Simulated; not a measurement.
# The cost of calculations on GaHSeClF

GaHSeClF (SMILES [F][Ga]([Cl])[SeH]) has 5 atoms, and is taken here as neutral and with spin multiplicity 1. A run at the CCSD(T)/def2-TZVPP level (183 basis functions) took 49 s, on 4 threads of an AMD EPYC 7B13 (Zen 3).

Neighbour distances: Ga–Se 2.29 Å, Ga–Cl 2.12 Å, Ga–F 1.74 Å, Se–H 1.47 Å. Single points, computed with an electronic-structure code. Each one ran with 4 threads of an AMD EPYC 7B13 (Zen 3).

| Method | Basis | Energy (hartree) | Correlation energy (hartree) | HOMO–LUMO gap (eV) | Dipole (D) | Wall time | Notes |
| --- | --- | --- | --- | --- | --- | --- | --- |
| BLYP-D4 | def2-TZVPP (183 functions) | −4887.36145 | – | 4.14 | – | 1.3 s |  |
| revPBE-D4 | def2-TZVPP (183 functions) | −4886.80536 | – | 4.34 | – | 1.2 s |  |
| B97M-V | def2-TZVPP (183 functions) | −4886.29128 | – | 4.84 | – | 4.7 s |  |
| r²SCAN-D4 | def2-TZVPP (183 functions) | −4887.16710 | – | 4.84 | 2.18 | 3.1 s | also forces |
| CAM-B3LYP-D4 | def2-TZVPP (183 functions) | −4887.49381 | – | 8.57 | – | 2.7 s |  |
| HSE06-D4 | def2-TZVPP (183 functions) | −4886.46812 | – | 5.59 | – | 2.3 s |  |
| PBE0-D4 | def2-TZVPP (183 functions) | −4886.47708 | – | 6.35 | – | 2.2 s |  |
| B2PLYP | def2-TZVPP (183 functions) | −4886.33337 | – | – | – | 3.2 s | 24 frozen orbitals |
| MP2 | def2-QZVPP (335 functions) | −4884.44938 | −1.52012 | – | – | 10 s | 24 frozen orbitals |
| RPA@PBE | def2-TZVPP (183 functions) | −4884.15705 | −1.40905 | – | – | 2.6 s | 24 frozen orbitals |
| CCSD(T) | def2-TZVPP (183 functions) | −4883.80030 | −0.97593 | – | – | 49 s | 24 frozen orbitals |

At the same numerical settings on the same kind of machine, B2PLYP/def2-TZVPP took about 2.5 times as long as BLYP-D4/def2-TZVPP, RPA@PBE/def2-TZVPP about 2.0 times and CCSD(T)/def2-TZVPP about 37 times. No ratio to BLYP-D4/def2-TZVPP is drawn for r²SCAN-D4/def2-TZVPP or MP2/def2-QZVPP, since the runs differ in settings.

The CCSD(T)/def2-TZVPP run was launched with `dft run in.yaml --threads 4 --pin off --events-out ev --progress --plain --max-ram 10444MiB`.

Times are wall-clock times, each measured once on a shared host, where other jobs can slow it. The program was a development build of December 2026, and later builds may differ in speed. Unless noted, its times include a search for a lower state from other starts. The results hold for the settings shown, and need not be converged.
